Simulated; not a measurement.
# MgCd2As2: results and run times by method

The system is a crystal of composition MgCd2As2. A run at the HSE06 level (5 atoms, 6×6×2 k mesh) finished in 50 s, on 4 threads of an Arm Neoverse V1. Every run below took under a minute.

Cell: 5 atoms, space group P-3m1, edges of 4.302, 4.302 and 6.955 Å, angles of 90°, 90° and 120°, 22.30 Å³ per atom. Single points with forces and stress, computed with an electronic-structure code. Settings: no spin polarisation.
- PBE (plane waves to 420 eV with PAW; 6×6×4 mesh; also fields on a grid): 4.3 s on 4 threads of an Arm Neoverse V1; no gap, pressure 1.8 GPa, largest force 0.191 eV/Å
- r²SCAN (plane waves to 500 eV with PAW; 6×6×4 mesh): 9.8 s on 2 threads of an Arm Neoverse V1; gap 0.44 eV, pressure 0.0 GPa, largest force 0.000 eV/Å
- HSE06 (plane waves to 420 eV with PAW; 6×6×2 mesh; also fields on a grid): 50 s on 4 threads of an Arm Neoverse V1; gap 0.56 eV, pressure 0.2 GPa, largest force 0.073 eV/Å

No ratio to PBE is drawn for r²SCAN or HSE06, since the runs differ in hardware or settings.

The HSE06 run was launched with `dft run input.yaml --threads 4 --pin off --max-ram 4608MiB --backend cpu --events-out ev --progress --plain --runs-dir out`.

Each time is the wall time of a single run on a host shared with other jobs, which makes it rough. The program was a development build of December 2026, and later builds may differ in speed. Gaps are read on the k mesh, which can miss the band edges. The results hold for the settings shown, and need not be converged.
